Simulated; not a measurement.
# C4H3N at 2 levels of theory: results, times and hardware

C4H3N (SMILES C#CN=C=C) has 8 atoms, and is taken here as neutral and with spin multiplicity 3, which need not be its ground state. A run at the r²SCAN0/def2-TZVP level (173 basis functions) needed 10 s, on 2 threads of an Intel Xeon Platinum 8488C (Sapphire Rapids). Every run below took under a minute.

Neighbour distances: C–N 1.22 to 1.33 Å, C–C 1.20 to 1.30 Å, C–H 1.06 to 1.08 Å. Single points with forces, run with an electronic-structure code. Each one ran with 2 threads of an Intel Xeon Platinum 8488C (Sapphire Rapids).
- r²SCAN0 (def2-TZVP, 173 functions; restricted open-shell): 10 s; energy −208.63519 hartree, dipole 1.63 D
- ωB97 (def2-mTZVPP, 115 functions; unrestricted): 12 s; energy −208.72149 hartree, dipole 2.12 D

No ratio is drawn from the two times, since the runs differ in settings.

The r²SCAN0/def2-TZVP run was launched with `dft run in.yaml --threads 2 --pin off --events-out ev --progress --plain --max-ram 4352MiB`.

Each time is the wall time of a single run on a shared host, where other jobs can slow it. The program was a development build of December 2026, and later builds may differ in speed. Unless noted, its times include a search for a lower state from other starts. The results hold for the settings shown, and need not be converged.
